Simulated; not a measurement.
# CH3OSSi at 6 levels of theory: results, times and hardware

CH3OSSi has 7 atoms, and is taken here with a charge of −1 and with spin multiplicity 1. A run at the CCSD(T)/def2-TZVPPD level (227 basis functions) needed 2.0 min, on 2 threads of an Arm Neoverse V2. Every run below took under five minutes.

Neighbour distances include: C–S 1.65 Å, Si–C 1.91 Å, C–O 1.36 Å, Si–H 1.52 to 1.55 Å. Single points, run with an electronic-structure code. Settings: def2-TZVPPD (227 functions). Hardware for each run: 2 threads of an Arm Neoverse V2.

| Method | Energy (hartree) | Correlation energy (hartree) | HOMO–LUMO gap (eV) | Wall time | Notes |
| --- | --- | --- | --- | --- | --- |
| PBE-D4 | −802.46773 | – | – | 3.4 s |  |
| r²SCAN-D4 | −802.79150 | – | – | 7.0 s |  |
| B3LYP-D4 | −802.95504 | – | – | 4.6 s |  |
| PBE0-D4 | −802.51829 | – | 3.94 | 4.8 s |  |
| ωB97M-V | −802.81921 | – | – | 13 s |  |
| CCSD(T) | −801.76748 | −0.78040 | – | 2.0 min | 12 frozen orbitals |

With matching settings and hardware, r²SCAN-D4 took about 2.1 times as long as PBE-D4, ωB97M-V about 3.9 times and CCSD(T) about 36 times.

The CCSD(T) run was launched with `dft run in.yaml --threads 2 --pin off --events-out ev --progress --plain --max-ram 4352MiB`.

Each time is the wall time of a single run on a shared host, where other jobs can slow it. The program was a development build of December 2026, and later builds may differ in speed. Unless noted, its times include a search for a lower state from other starts. The results hold for the settings shown, and need not be converged.
